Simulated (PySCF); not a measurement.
# C6H11F3: results and run times by method

C6H11F3 (SMILES CC(C)(CF)CC(F)F) has 20 atoms, and is taken here as neutral and with spin multiplicity 1. An NMR calculation at the PBE0/pcSseg-1 level (208 basis functions) finished in 71 s in PySCF, on 1 thread of an Arm Neoverse N1. Every run below took under five minutes.

Neighbour distances: C–F 1.36 to 1.38 Å, C–C 1.51 to 1.54 Å, C–H 1.10 Å. NMR calculations, run with PySCF 2.14.0 (with in-house routines). Settings: pcSseg-1 (208 functions); density fitting. Each one ran with 1 thread of an Arm Neoverse N1.

| Method | Mean C shielding (ppm) | Mean H shielding (ppm) | HOMO–LUMO gap (eV) | Wall time | Notes |
| --- | --- | --- | --- | --- | --- |
| PBE0 | 126.5 | 29.04 | 10.37 | 71 s | continuum solvent, tetrahydrofuran |
| ωB97X-D | 126.4 | 29.25 | 13.85 | 82 s |  |

No ratio is drawn from the two times, since the runs differ in settings.

Times are wall-clock times, each measured once on a host shared with other jobs, which makes it rough. The results hold for the settings shown, and need not be converged.
